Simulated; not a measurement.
# Au2Cl at 7 levels of theory: results, times and hardware

Au2Cl has 3 atoms, and is taken here with a charge of +1 and with spin multiplicity 3, which need not be its ground state. A run at the RPA@PBE/def2-TZVP level (117 basis functions) needed 6.5 s, on 2 threads of an Arm Neoverse V2, building on an earlier run.

Neighbour distances: Au–Au 2.58 Å, Au–Cl 2.47 Å. Single points, run with an electronic-structure code. Settings: def2-TZVP (117 functions); unrestricted; no search from other starts; core potential; started from an earlier run. Each one ran with 2 threads of an Arm Neoverse V2.

| Method | Energy (hartree) | Correlation energy (hartree) | Wall time | Notes |
| --- | --- | --- | --- | --- |
| PBE-D4 | −731.25217 | – | 3.6 s |  |
| r²SCAN-D4 | −731.43514 | – | 9.5 s |  |
| HF | −728.77369 | – | 2.3 s |  |
| B3LYP-D4 | −731.46108 | – | 4.7 s |  |
| LC-ωPBE | −731.23088 | – | 12 s |  |
| r²SCANh-D4 | −731.38065 | – | 12 s |  |
| RPA@PBE | −730.08231 | −1.37232 | 6.5 s | 5 frozen orbitals |

No ratio to PBE-D4 is drawn for the higher levels, because of a start from an earlier run.

The RPA@PBE run was launched with `dft run in.yaml --threads 2 --pin off --events-out ev --progress --plain --max-ram 4352MiB`.

Each time is the wall time of a single run on a shared host, where other jobs can slow it. The program was a development build of December 2026, and later builds may differ in speed. Results belong to these settings; their convergence is not shown here.
